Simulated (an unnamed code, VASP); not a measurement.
# NbAu3O4: PBEsol and r²SCAN

The system is a crystal of composition NbAu3O4. A relaxation of cell and atoms at the r²SCAN+rVV10 level (8 atoms, 4×4×4 k mesh) needed 45 min in VASP, with 1 MPI rank on an Intel Xeon.

Starting cell: 8 atoms, space group P-43m, edges of 5.699 Å, angles of 90°, 23.13 Å³ per atom. Relaxation of cell and atoms, computed with VASP 6.6.1. Settings: plane waves to 660 eV with PAW (Au, Nb_sv, O); a 4×4×4 k mesh; no spin polarisation. r²SCAN+rVV10 took 45 min with 1 MPI rank on an Intel Xeon. Result: relaxed volume 23.91 Å³/atom, no gap.

The time of r²SCAN+rVV10 includes a first relaxation with PBE, which took 8.5 min.

Starting cell: 8 atoms, space group P-43m, edges of 4.863 Å, angles of 90°, 14.37 Å³ per atom. Relaxation of cell and atoms, computed with the unnamed code. Settings: plane waves to 420 eV with PAW; a 4×4×4 k mesh; no spin polarisation; PBEsol. Result: relaxed volume 16.04 Å³/atom, no gap.

Each step of the r²SCAN+rVV10 run was launched with `mpirun -np 1 vasp_std > vasp.out`.

Times are wall-clock times, each measured once on a shared host, where other jobs can slow it. The unnamed code was a development build of December 2026. The results hold for the settings shown, and need not be converged.
